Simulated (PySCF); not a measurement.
Si2P2H5F: results and run times by method

Si2P2H5F (SMILES F[SiH]1P[SiH2]P1) has 10 atoms, and is taken here as neutral and with spin multiplicity 1. An NMR calculation at the PBE0/pcSseg-2 level (278 basis functions) needed 41 s in PySCF, on 1 thread of an Intel Xeon Platinum 8488C (Sapphire Rapids).

Neighbour distances: Si–P 2.26 to 2.29 Å, Si–F 1.63 Å, P–H 1.43 Å, Si–H 1.49 Å. NMR calculations, run with PySCF 2.14.0 (with in-house routines). Settings: pcSseg-2 (278 functions); density fitting. Each run used 1 thread of an Intel Xeon Platinum 8488C (Sapphire Rapids).

Method    Mean H shielding (ppm)  HOMO–LUMO gap (eV)  Wall time
PBE0      27.00                   6.26                41 s
mPW1PW91  27.09                   6.28                38 s
ωB97X-D   27.26                   9.72                51 s

Each time is the wall time of a single run on a shared host, where other jobs can slow it. The results hold for the settings shown, and need not be converged.
